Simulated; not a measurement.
# How long does r²SCAN take for CH4FNSi?

CH4FNSi (SMILES C[NH+]=[Si]F) has 8 atoms, and is taken here with a charge of +1 and with spin multiplicity 2. A run at the r²SCAN-D4/def2-SVP level (80 basis functions) finished in 1.0 s, on 2 threads of an Intel Xeon 6975P-C (Granite Rapids). Every run below took under ten seconds.

Neighbour distances include: Si–F 1.58 Å, Si–N 1.70 Å, C–N 1.44 Å, N–H 1.03 Å. Single points, computed with an electronic-structure code. Settings: unrestricted. Hardware for each run: 2 threads of an Intel Xeon 6975P-C (Granite Rapids).
- r²SCAN-D4 (def2-SVP, 80 functions; no search from other starts): 1.0 s; energy −483.95398 hartree
- HF (STO-3G, 28 functions): 0.18 s; energy −476.92230 hartree

No cost ratio is given, since the runs differ in settings. ⟨S²⟩ of the unrestricted determinant reaches 0.91, against 0.75 for a pure spin state.

The r²SCAN-D4/def2-SVP run was launched with `dft run input.yaml --threads 2 --pin off --max-ram 4350MiB --events-out events.jsonl --progress --plain --runs-dir runs`.

Each time is the wall time of a single run on a host shared with other jobs, which makes it rough. The program was a development build of December 2026, and later builds may differ in speed. Unless noted, its times include a search for a lower state from other starts. The results hold for the settings shown, and need not be converged.
